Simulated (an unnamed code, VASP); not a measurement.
# How long does HSE06 take for CdZn7Se7S?

The system is an interface cell of composition CdZn7Se7S. A run at the HSE06+SOC level (16 atoms, 4×3×1 k mesh) took 47 s in the unnamed code, on one NVIDIA GB200 GPU and 8 threads of an Arm Neoverse V2.

Cell: 16 atoms, edges of 4.119, 5.824 and 15.640 Å, angles of 90°. Single point with forces, populations and analysis of states, computed with the unnamed code. Settings: plane waves to 420 eV with PAW; a 4×3×1 k mesh; noncollinear spin. HSE06+SOC took 47 s on one NVIDIA GB200 GPU and 8 threads of an Arm Neoverse V2. Result: gap 2.00 eV, largest force 0.062 eV/Å.

The cell is the same as above. Single point with forces, stress and fields on a grid, run with VASP 6.6.1. Settings: plane waves to 400 eV with PAW (Cd, S, Se, Zn); a 6×4×2 k mesh; no spin polarisation; PBEsol with 1 MPI rank on an Intel Xeon. Result: gap 0.86 eV, largest force 0.022 eV/Å.

The HSE06+SOC run was launched with `dft run in.yaml --threads 8 --pin off --max-ram 118750MiB --runs-dir r --events-out ev --progress --plain --backend cuda --devices 0, --max-vram 170GiB`.

Times are wall-clock times, each measured once on a shared host, where other jobs can slow it. Other jobs may have used the GPU too. The unnamed code was a development build of December 2026, and later builds may differ in speed. With spin, its times can include a search for a lower state. Gaps lie between the cell's highest filled and lowest empty level on the k mesh. The results hold for the settings shown, and need not be converged.
